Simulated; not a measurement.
What PBE and CCSD(T) cost for C3H9FInN

C3H9FInN (SMILES CC(C)[NH][InH][F]) has 15 atoms, and is taken here as neutral and with spin multiplicity 1. A run at the CCSD(T)/def2-TZVPP level (331 basis functions) finished in 15 s, on one NVIDIA H100 GPU and 2 threads of an AMD EPYC 7R13 (Zen 3).

Neighbour distances include: In–F 1.96 Å, In–N 1.99 Å, C–N 1.45 Å, C–C 1.52 Å. Single points, computed with an electronic-structure code. Settings: core potential. Each run used one NVIDIA H100 GPU and 2 threads of an AMD EPYC 7R13 (Zen 3).

Method     Basis                       Energy (hartree)  Correlation energy (hartree)  HOMO–LUMO gap (eV)  Dipole (D)  Wall time  Notes
PBE-D4     def2-TZVPP (331 functions)  −464.29008        –                             3.82                3.50        5.5 s      also forces
r²SCAN-D4  def2-TZVPP (331 functions)  −464.53806        –                             4.29                3.58        6.0 s      also forces
B3LYP-D4   def2-TZVPP (331 functions)  −464.70437        –                             5.28                3.60        7.0 s      also forces
PBE0-D4    def2-TZVPP (331 functions)  −464.31086        –                             5.75                –           4.5 s
ωB97X-V    def2-TZVPP (331 functions)  −464.50814        –                             9.83                –           4.9 s
B2PLYP     def2-TZVPP (331 functions)  −464.18451        –                             –                   –           4.2 s      9 frozen orbitals
MP2        def2-QZVPP (637 functions)  −463.64278        −1.54969                      –                   –           6.0 s      9 frozen orbitals
CCSD(T)    def2-TZVPP (331 functions)  −463.44681        −1.36885                      –                   –           15 s       9 frozen orbitals

No ratio to PBE-D4/def2-TZVPP is drawn for the higher levels, because of different settings or a GPU on a shared host. A busy host probably lengthened the run of B3LYP-D4/def2-TZVPP.

The CCSD(T)/def2-TZVPP run was launched with:
    dft run in.yaml --threads 2 --pin off --events-out ev --progress --plain --max-ram 22528MiB --backend cuda --devices 0, --max-vram 18GiB

Times are wall-clock times, each measured once on a host shared with other jobs, which makes it rough. Other jobs may have used the GPU too. The times of the program are those of a development build of December 2026. Unless noted, its times include a search for a lower state from other starts. The results hold for the settings shown, and need not be converged.
